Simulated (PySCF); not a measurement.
# C2H9Bi at 4 levels of theory: results, times and hardware

C2H9Bi has 12 atoms, and is taken here as neutral and with spin multiplicity 1. A run at the TPSSh level (99 basis functions) finished in 25 s in PySCF, on 2 threads of an Arm Neoverse V1, building on an earlier run.

Neighbour distances: C–Bi 2.35 Å, Bi–H 1.85 Å, C–H 1.11 Å. Single points with forces, computed with PySCF 2.14.0. Settings: Bi def2-SVP with ECP60, C def2-SVP, H def2-SVP (99 functions); density fitting; started from an earlier run. Each one ran with 2 threads of an Arm Neoverse V1.
- PBE: 14 s; energy −295.93145 hartree, HOMO–LUMO gap 2.49 eV
- M06-L: 23 s; energy −296.14380 hartree, HOMO–LUMO gap 2.87 eV
- r²SCAN: 20 s; energy −296.07161 hartree, HOMO–LUMO gap 2.77 eV
- TPSSh: 25 s; energy −295.98794 hartree, HOMO–LUMO gap 3.33 eV

No ratio to PBE is drawn for M06-L, r²SCAN or TPSSh, because of a start from an earlier run.

The TPSSh run was launched with `OMP_NUM_THREADS=2 python run.py`.

Each time is the wall time of a single run on a host shared with other jobs, which makes it rough. Results belong to these settings; their convergence is not shown here.
